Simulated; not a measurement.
# What PBE and RPA@PBE cost for Cr3S4

Cr3S4 has 7 atoms, and is taken here with a charge of −1 and with spin multiplicity 2. A run at the RPA@PBE/def2-SVPD level (210 basis functions) finished in 25 s, on 4 threads of an Arm Neoverse V1, building on an earlier run. Every run below took under a minute.

Neighbour distances: Cr–Cr 2.43 to 2.46 Å, Cr–S 2.19 to 2.33 Å. Single points, computed with an electronic-structure code. Settings: unrestricted; no search from other starts. Each run used 4 threads of an Arm Neoverse V1.

| Method | Basis | Energy (hartree) | Correlation energy (hartree) | Wall time | Notes |
| --- | --- | --- | --- | --- | --- |
| PBE-D4 | def2-SVP (165 functions) | −4724.30934 | – | 12 s | started from an earlier run; also forces |
| r²SCAN-D4 | def2-SVP (165 functions) | −4725.48990 | – | 29 s | started from an earlier run |
| HF | STO-3G (90 functions) | −4669.90256 | – | 16 s |  |
| PBE0-D4 | def2-SVP (165 functions) | −4724.41600 | – | 24 s | started from an earlier run |
| MP2 | def2-SVPD (210 functions) | −4720.78077 | −1.39524 | 52 s | 35 frozen orbitals; started from an earlier run |
| RPA@PBE | def2-SVPD (210 functions) | −4721.52406 | −2.68324 | 25 s | 35 frozen orbitals; started from an earlier run |

No ratio to PBE-D4/def2-SVP is drawn for the higher levels, since the runs differ in settings. The highest filled level lies above zero in at least one run, where the extra charge is then held only by the finite basis. ⟨S²⟩ of the unrestricted determinant reaches 5.73, against 0.75 for a pure spin state.

The RPA@PBE/def2-SVPD run was launched with `dft run in.yaml --threads 4 --pin off --events-out ev --progress --plain --max-ram 4787MiB`.

Each time is the wall time of a single run on a host shared with other jobs, which makes it rough. The program was a development build of December 2026, and later builds may differ in speed. Results belong to these settings; their convergence is not shown here.
